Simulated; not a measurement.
# Timings for Si4H6O: r²SCAN, CCSD(T) and more

Si4H6O (SMILES O1[SiH]=[SiH][SiH2][SiH2]1) has 11 atoms, and is taken here as neutral and with spin multiplicity 1. A run at the CCSD(T)/def2-SVP level (116 basis functions) took 5.4 s, on 2 threads of an Intel Xeon 6975P-C (Granite Rapids). Every run below took under ten seconds.

Neighbour distances: Si–Si 2.23 to 2.38 Å, Si–O 1.66 to 1.71 Å, Si–H 1.49 to 1.50 Å. Single points, run with an electronic-structure code. Each one ran with 2 threads of an Intel Xeon 6975P-C (Granite Rapids).

| Method | Basis | Energy (hartree) | Correlation energy (hartree) | HOMO–LUMO gap (eV) | Dipole (D) | Wall time | Notes |
| --- | --- | --- | --- | --- | --- | --- | --- |
| PBE0 | def2-SVPD (167 functions) | −1235.84751 | – | 3.80 | 0.81 | 3.9 s | also forces |
| MP2 | def2-TZVPP (283 functions) | −1234.89083 | −0.70917 | – | – | 6.3 s | 21 frozen orbitals |
| CCSD(T) | def2-SVP (116 functions) | −1234.32004 | −0.64995 | – | – | 5.4 s | 21 frozen orbitals |

No ratio to PBE0/def2-SVPD is drawn for MP2/def2-TZVPP or CCSD(T)/def2-SVP, since the runs differ in settings.

Another geometry was used too. Neighbour distances: Si–Si 2.26 to 2.35 Å, Si–O 1.62 to 1.65 Å, Si–H 1.46 to 1.50 Å. Single point, computed with an electronic-structure code. Settings: def2-SVP (116 functions); no search from other starts. r²SCAN-D4 took 1.3 s on 2 threads of an Intel Xeon 6975P-C (Granite Rapids). Result: energy −1236.24202 hartree, HOMO–LUMO gap 2.52 eV.

The CCSD(T)/def2-SVP run was launched with `dft run input.yaml --threads 2 --pin off --max-ram 4350MiB --events-out events.jsonl --progress --plain --runs-dir runs`.

Times are wall-clock times, each measured once on a host shared with other jobs, which makes it rough. The program was a development build of December 2026, and later builds may differ in speed. Unless noted, its times include a search for a lower state from other starts. Results belong to these settings; their convergence is not shown here.
